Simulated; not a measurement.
# What PBE and HSE06 cost for OICl

The system is a crystal of composition OICl. A run at the HSE06 level (18 atoms, 4×4×4 k mesh) needed 4.8 min, on one NVIDIA H100 GPU and 4 threads of an AMD EPYC 7R13 (Zen 3).

Cell: 18 atoms, space group R-3, edges of 9.880 Å, angles of 116.5°, 25.41 Å³ per atom. Single points with forces, stress and bands on a path, run with an electronic-structure code. Settings: no spin polarisation. Each run used one NVIDIA H100 GPU and 4 threads of an AMD EPYC 7R13 (Zen 3).

| Method | Basis | k mesh | Gap (eV) | Pressure (GPa) | Largest force (eV/Å) | Wall time | Notes |
| --- | --- | --- | --- | --- | --- | --- | --- |
| PBE | PAW, 420 eV | 6×6×6 | 1.62 | 2.7 | 0.490 | 23 s |  |
| r²SCAN | PAW, 500 eV | 6×6×6 | 1.90 | 0.8 | 0.037 | 19 s |  |
| HSE06 | PAW, 420 eV | 4×4×4 | 2.71 | −0.1 | 0.514 | 4.8 min |  |
| PBE0 | PAW, 420 eV | 4×4×4 | 3.44 | −0.2 | 0.542 | 4.3 min | also fields on a grid |

No ratio to PBE is drawn for r²SCAN, HSE06 or PBE0, since the runs differ in settings. A busy host probably lengthened the runs of PBE, r²SCAN and HSE06.

Starting cell: 18 atoms, space group R-3, edges of 9.436 Å, angles of 115°, 26.06 Å³ per atom. Relaxation of cell and atoms, run with an electronic-structure code. Settings: plane waves to 500 eV with PAW; a 4×4×4 k mesh; no spin polarisation. r²SCAN+rVV10 took 3.5 min on one NVIDIA H100 GPU and 4 threads of an AMD EPYC 7R13 (Zen 3). Result: relaxed volume 25.41 Å³/atom, gap 1.90 eV.

A busy host probably lengthened the run of r²SCAN+rVV10.

Each time is the wall time of a single run on a host shared with other jobs, which makes it rough. Other jobs may have used the GPU too. The program was a development build of December 2026, and later builds may differ in speed. Gaps are read on the k mesh, which can miss the band edges. Results belong to these settings; their convergence is not shown here.
